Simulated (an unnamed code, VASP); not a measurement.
PdHg at 2 levels of theory: results, times and hardware

The system is a crystal of composition PdHg. A run at the r²SCAN level (4 atoms, 10×10×6 k mesh) took 18 min in VASP, with 1 MPI rank on an AMD EPYC (Zen 3).

Starting cell: 4 atoms, space group P6_3/mmc, edges of 3.152, 3.152 and 8.665 Å, angles of 90°, 90° and 120°, 18.64 Å³ per atom. Relaxation of cell and atoms, computed with the unnamed code. Settings: plane waves to 420 eV with PAW; a 12×12×4 k mesh; no spin polarisation; PBE. Result: relaxed volume 18.74 Å³/atom, no gap.

Another cell: 4 atoms, space group P6_3/mmc, edges of 3.841, 3.841 and 5.354 Å, angles of 90°, 90° and 120°, 17.10 Å³ per atom. Single point with forces, stress and fields on a grid, run with VASP 6.6.1. Settings: plane waves to 550 eV with PAW (Hg, Pd); a 10×10×6 k mesh; no spin polarisation. r²SCAN took 18 min with 1 MPI rank on an AMD EPYC (Zen 3). Result: no gap, pressure 32.5 GPa.

The time of r²SCAN includes a first step with PBE, which took 4.4 min.

Each step of the r²SCAN run was launched with:
    mpirun -np 1 vasp_std > vasp.out

Times are wall-clock times, each measured once on a host shared with other jobs, which makes it rough. The results hold for the settings shown, and need not be converged.
